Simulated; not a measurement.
# The cost of calculations on C7H4

C7H4 (SMILES C#CC1=C(C#C)C1) has 11 atoms, and is taken here as neutral and with spin multiplicity 1. A run at the r²SCAN-D4/def2-SVP level (118 basis functions) took 1.5 s, on 2 threads of an Intel Xeon at 2.7 GHz. Every run below took under ten seconds.

Neighbour distances: C–C 1.21 to 1.50 Å, C–H 1.05 to 1.09 Å. Single points, run with an electronic-structure code. Each one ran with 2 threads of an Intel Xeon at 2.7 GHz.
- r²SCAN-D4 (def2-SVP, 118 functions; no search from other starts): 1.5 s; energy −268.55998 hartree
- HF (STO-3G, 39 functions): 0.22 s; energy −263.86336 hartree

No ratio is drawn from the two times, since the runs differ in settings.

The r²SCAN-D4/def2-SVP run was launched with `dft run input.yaml --threads 2 --pin off --max-ram 4350MiB --events-out events.jsonl --progress --plain --runs-dir runs`.

Times are wall-clock times, each measured once on a host shared with other jobs, which makes it rough. The times of the program are those of a development build of December 2026. Unless noted, its times include a search for a lower state from other starts. The results hold for the settings shown, and need not be converged.
